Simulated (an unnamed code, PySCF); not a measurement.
# C4H12OSi at 5 levels of theory: results, times and hardware

C4H12OSi (SMILES CC(C)(C)[SiH2]O) has 18 atoms, and is taken here as neutral and with spin multiplicity 1. A run at the CCSD(T)/def2-SVP level (148 basis functions) finished in 31 s in the unnamed code, on 4 threads of an Arm Neoverse V1.

Neighbour distances include: Si–O 1.67 Å, Si–C 1.90 Å, C–C 1.53 Å, Si–H 1.49 to 1.50 Å. NMR calculations, computed with PySCF 2.14.0 (with in-house routines). Settings: pcSseg-1 (169 functions); density fitting. Each one ran with 1 thread of an Arm Neoverse N1.
- KT3: mean C shielding 158.0 ppm, mean H shielding 29.81 ppm, HOMO–LUMO gap 6.11 eV
- PBE0 (continuum solvent, methanol): mean C shielding 161.1 ppm, mean H shielding 29.64 ppm, HOMO–LUMO gap 8.34 eV

Another geometry was used too. Neighbour distances include: Si–O 1.67 Å, Si–C 1.90 Å, C–C 1.53 to 1.54 Å, Si–H 1.49 to 1.50 Å. Single points, computed with the unnamed code. Hardware for each run: 4 threads of an Arm Neoverse V1.
- MP2 (def2-TZVPP, 365 functions; 10 frozen orbitals): 11 s; energy −523.49164 hartree, correlation energy −1.08336 hartree
- CCSD(T) (def2-SVP, 148 functions; 10 frozen orbitals): 31 s; energy −523.01277 hartree, correlation energy −0.97772 hartree

No cost ratio is given, since the runs differ in settings.

Another geometry was used too. Neighbour distances include: Si–O 1.63 Å, Si–C 1.92 Å, C–C 1.53 Å, Si–H 1.46 to 1.47 Å. Single point, run with the unnamed code. Settings: def2-SVP (148 functions); no search from other starts. r²SCAN-D4 took 2.1 s on 4 threads of an Arm Neoverse V1. Result: energy −523.97417 hartree.

The CCSD(T)/def2-SVP run was launched with `dft run input.yaml --threads 4 --pin off --max-ram 7830MiB --events-out events.jsonl --progress --plain --runs-dir runs`.

Each time is the wall time of a single run on a host shared with other jobs, which makes it rough. The times of the unnamed code are those of a development build of December 2026. Unless noted, its times include a search for a lower state from other starts. The results hold for the settings shown, and need not be converged.
